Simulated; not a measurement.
# Sn2Ge: results and run times by method

Sn2Ge has 3 atoms, and is taken here with a charge of +1 and with spin multiplicity 2. A run at the CCSD(T)/def2-SVP level (84 basis functions) took 5.5 s, on 4 threads of an Arm Neoverse V2, building on an earlier run.

Neighbour distances: Sn–Sn 3.15 Å, Sn–Ge 2.56 Å. Single points, computed with an electronic-structure code. Settings: unrestricted; no search from other starts; core potential; started from an earlier run. Each run used 4 threads of an Arm Neoverse V2.
- PBE-D4 (def2-TZVP, 148 functions; also forces): 3.2 s; energy −2505.06724 hartree
- B97M-V (def2-TZVP, 148 functions): 14 s; energy −2504.96437 hartree
- r²SCAN-D4 (def2-TZVP, 148 functions): 7.5 s; energy −2505.51674 hartree
- LC-ωPBE (def2-TZVP, 148 functions): 8.0 s; energy −2505.09881 hartree
- PBE0-D4 (def2-TZVP, 148 functions): 4.4 s; energy −2505.11995 hartree
- CCSD(T) (def2-SVP, 84 functions; 17 frozen orbitals): 5.5 s; energy −2501.97395 hartree, correlation energy −0.39800 hartree

No ratio to PBE-D4/def2-TZVP is drawn for the higher levels, since the runs differ in settings. ⟨S²⟩ of the unrestricted determinant reaches 1.72, against 0.75 for a pure spin state.

The CCSD(T)/def2-SVP run was launched with `dft run in.yaml --threads 4 --pin off --events-out ev --progress --plain --max-ram 3916MiB`.

Each time is the wall time of a single run on a host shared with other jobs, which makes it rough. The times of the program are those of a development build of December 2026. The results hold for the settings shown, and need not be converged.
